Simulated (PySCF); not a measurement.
# Timings for C5H7Sm: revPBE and M06-L

C5H7Sm has 13 atoms, and is taken here with a charge of −1 and with spin multiplicity 1. A run at the M06-L level (136 basis functions) needed 30 s in PySCF, on 4 threads of an Intel Xeon at 2.5 GHz (Skylake/Cascade Lake), building on an earlier run. Every run below took under a minute.

Neighbour distances: Sm–C 2.96 Å, C–C 1.41 to 1.42 Å, Sm–H 2.33 Å, C–H 1.09 Å. Single points with forces, computed with PySCF 2.14.0. Settings: Sm lcecp-0-SVP with ECP52, C def2-SVP, H def2-SVP (136 functions); density fitting; 6 f electrons in the core, outside the multiplicity; started from an earlier run. Each one ran with 4 threads of an Intel Xeon at 2.5 GHz (Skylake/Cascade Lake).

| Method | Energy (hartree) | HOMO–LUMO gap (eV) | Wall time |
| --- | --- | --- | --- |
| revPBE | −223.43336 | 2.60 | 18 s |
| M06-L | −223.43229 | 3.39 | 30 s |

No cost ratio is given, because of a start from an earlier run.

The M06-L run was launched with `OMP_NUM_THREADS=4 python run.py`.

Each time is the wall time of a single run on a shared host, where other jobs can slow it. Results belong to these settings; their convergence is not shown here.
